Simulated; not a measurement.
# GeH5O2 at 2 levels of theory: results, times and hardware

GeH5O2 has 8 atoms, and is taken here as neutral and with spin multiplicity 2. A geometry optimisation at the PBE0/def2-mTZVP level (99 basis functions) needed 14 s, on 4 threads of an Arm Neoverse V2.

Neighbour distances at the start: Ge–O 1.78 Å, Ge–H 1.58 Å, O–H 0.96 Å, H–H 0.71 Å. No bond of normal length joins GeH3O2 and H2, which come within 2.76 Å. Geometry optimisation, run with an electronic-structure code. Settings: def2-mTZVP (99 functions); unrestricted. PBE0 took 14 s on 4 threads of an Arm Neoverse V2. Result: energy −2230.05339 hartree, dipole 2.62 D.

Neighbour distances at the start: Ge–O 1.83 Å, Ge–H 1.58 Å, O–H 0.98 Å, H–H 0.72 Å. No bond of normal length joins GeH3O2 and H2, which come within 2.75 Å. Geometry optimisation, computed with an electronic-structure code. Settings: def2-SVP (85 functions); unrestricted. BLYP-D4 took 15 s on 2 threads of an Arm Neoverse V2. Result: energy −2230.07477 hartree, dipole 2.37 D.

The PBE0/def2-mTZVP run was launched with `dft run input.yaml --threads 4 --pin off --max-ram 5120MiB --backend cpu --events-out ev --progress --plain --runs-dir out`.

Each time is the wall time of a single run on a host shared with other jobs, which makes it rough. The times of the program are those of a development build of December 2026. Unless noted, its times include a search for a lower state from other starts. Results belong to these settings; their convergence is not shown here.
